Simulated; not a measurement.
# The cost of calculations on C6H15Cl3GaP

C6H15Cl3GaP (SMILES CC[P+](CC)(CC)[Ga-]([Cl])([Cl])[Cl]) has 26 atoms, and is taken here as neutral and with spin multiplicity 1. A run at the CCSD(T)/def2-TZVPP level (612 basis functions) needed 88 s, on one NVIDIA H100 GPU and 11 threads of an AMD EPYC 7R13 (Zen 3).

Neighbour distances include: Ga–Cl 2.18 Å, Ga–P 2.39 Å, C–P 1.82 Å, C–C 1.52 Å. Single points, run with an electronic-structure code. Hardware for each run: one NVIDIA H100 GPU and 11 threads of an AMD EPYC 7R13 (Zen 3).

| Method | Basis | Energy (hartree) | Correlation energy (hartree) | HOMO–LUMO gap (eV) | Dipole (D) | Wall time | Notes |
| --- | --- | --- | --- | --- | --- | --- | --- |
| LDA | def2-TZVPP (612 functions) | −3873.84496 | – | 5.46 | – | 4.2 s |  |
| BLYP-D4 | def2-TZVPP (612 functions) | −3884.80854 | – | 5.56 | – | 3.6 s |  |
| B97M-V | def2-TZVPP (612 functions) | −3884.05610 | – | 6.33 | – | 4.3 s |  |
| r²SCAN-D4 | def2-TZVPP (612 functions) | −3884.59235 | – | 6.29 | 8.42 | 3.9 s | also forces |
| HSE06-D4 | def2-TZVPP (612 functions) | −3883.70736 | – | 7.13 | – | 3.9 s |  |
| PBE0-D4 | def2-TZVPP (612 functions) | −3883.75504 | – | 7.89 | – | 3.8 s |  |
| r²SCANh-D4 | def2-TZVPP (612 functions) | −3884.57091 | – | 7.09 | – | 4.0 s |  |
| B2PLYP | def2-TZVPP (612 functions) | −3883.73941 | – | – | – | 6.0 s | 35 frozen orbitals |
| MP2 | def2-QZVPP (1161 functions) | −3881.30140 | −2.40042 | – | – | 13 s | 35 frozen orbitals |
| RPA@PBE | def2-TZVPP (612 functions) | −3881.99133 | −3.32888 | – | – | 7.0 s | 35 frozen orbitals |
| CCSD(T) | def2-TZVPP (612 functions) | −3881.02487 | −2.22185 | – | – | 88 s | 35 frozen orbitals |

No ratio to LDA/def2-TZVPP is drawn for the higher levels, because of different settings or a GPU on a shared host.

The CCSD(T)/def2-TZVPP run was launched with `dft run in.yaml --threads 11 --pin off --events-out ev --progress --plain --max-ram 174080MiB --backend cuda --devices 0, --max-vram 75GiB`.

Each time is the wall time of a single run on a shared host, where other jobs can slow it. The program was a development build of December 2026, and later builds may differ in speed. Unless noted, its times include a search for a lower state from other starts. The results hold for the settings shown, and need not be converged.
